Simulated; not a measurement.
# NaSi63C64: results and run times by method

The system is a supercell of composition NaSi63C64 with a charge of +1 per cell. A run at the HSE06 level (128 atoms, 1×1×1 shifted k mesh) finished in 64 s, on one NVIDIA H100 GPU and 4 threads of an AMD EPYC 7R13 (Zen 3), building on an earlier run. Every run below took under five minutes.

Cell: 128 atoms, edges of 12.388 Å, angles of 60°, 10.50 Å³ per atom. Single points with forces, run with an electronic-structure code. Settings: spin-polarised; total moment held. Hardware for each run: one NVIDIA H100 GPU and 4 threads of an AMD EPYC 7R13 (Zen 3).
- PBE (plane waves to 420 eV with PAW (an earlier set); 1×1×1 shifted mesh; started from an earlier run): 5.8 s; gap 0.22 eV, largest force 0.014 eV/Å, net moment 2.00 μB
- r²SCAN (plane waves to 500 eV with PAW (an earlier set); 2×2×2 shifted mesh): 9.8 s; gap 0.40 eV, largest force 0.407 eV/Å, net moment 2.00 μB
- HSE06 (plane waves to 420 eV with PAW (an earlier set); 1×1×1 shifted mesh; started from an earlier run; also populations, field gradients and analysis of states): 64 s; largest force 0.409 eV/Å

No ratio to PBE is drawn for r²SCAN or HSE06, since the runs differ in settings. At one k point in this cell, the results of HSE06 may be off.

Each time is the wall time of a single run on a host shared with other jobs, which makes it rough. Other jobs may have used the GPU too. The program was a development build of December 2026, and later builds may differ in speed. With spin, its times can include a search for a lower state. Gaps lie between the cell's highest filled and lowest empty level on the k mesh. Results belong to these settings; their convergence is not shown here.
